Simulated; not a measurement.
# Timings for CH2F2N2: HF and r²SCAN

CH2F2N2 (SMILES [NH-][NH+]=C(F)F) has 7 atoms, and is taken here as neutral and with spin multiplicity 1. A run at the r²SCAN-D4/def2-SVP level (80 basis functions) needed 4.2 s, on 1 thread of an AMD EPYC (Zen 3).

Neighbour distances: C–F 1.32 to 1.34 Å, N–N 1.29 Å, C–N 1.31 Å, N–H 1.02 to 1.04 Å. Single points, run with an electronic-structure code. Each run used 1 thread of an AMD EPYC (Zen 3).

| Method | Basis | Energy (hartree) | Wall time | Notes |
| --- | --- | --- | --- | --- |
| r²SCAN-D4 | def2-SVP (80 functions) | −347.95083 | 4.2 s | no search from other starts |
| HF | STO-3G (27 functions) | −341.93532 | 0.89 s |  |

No ratio is drawn from the two times, since the runs differ in settings.

The r²SCAN-D4/def2-SVP run was launched with `dft run input.yaml --threads 1 --pin off --max-ram 2610MiB --events-out events.jsonl --progress --plain --runs-dir runs`.

Each time is the wall time of a single run on a shared host, where other jobs can slow it. The times of the program are those of a development build of December 2026. Unless noted, its times include a search for a lower state from other starts. The results hold for the settings shown, and need not be converged.
